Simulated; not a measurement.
How long does HSE06 take for Hf32CuO64?

The system is a supercell of composition Hf32CuO64. A run at the HSE06 level (97 atoms, 1×1×1 k mesh) took 51 s, on one NVIDIA H100 GPU and 4 threads of an AMD EPYC 7R13 (Zen 3). Every run below took under a minute.

Cell: 97 atoms, edges of 10.589, 11.438 and 10.203 Å, angles of 90°, 90° and 62.4°, 11.29 Å³ per atom. Single points with forces, run with an electronic-structure code. Settings: spin-polarised; total moment held. Hardware for each run: one NVIDIA H100 GPU and 4 threads of an AMD EPYC 7R13 (Zen 3).

Method  Basis                         k mesh         Gap (eV)  Largest force (eV/Å)  Net moment (μB)  Wall time
PBE     PAW (an earlier set), 420 eV  1×1×1 shifted  0.42      0.035                 1.00             8.4 s
r²SCAN  PAW (an earlier set), 500 eV  1×1×1          0.75      0.215                 1.00             8.1 s
HSE06   PAW (an earlier set), 420 eV  1×1×1          1.40      0.161                 1.00             51 s

No ratio to PBE is drawn for r²SCAN or HSE06, since the runs differ in settings.

Each time is the wall time of a single run on a shared host, where other jobs can slow it. Other jobs may have used the GPU too. The times of the program are those of a development build of December 2026. With spin, its times can include a search for a lower state. Gaps lie between the cell's highest filled and lowest empty level on the k mesh. The results hold for the settings shown, and need not be converged.
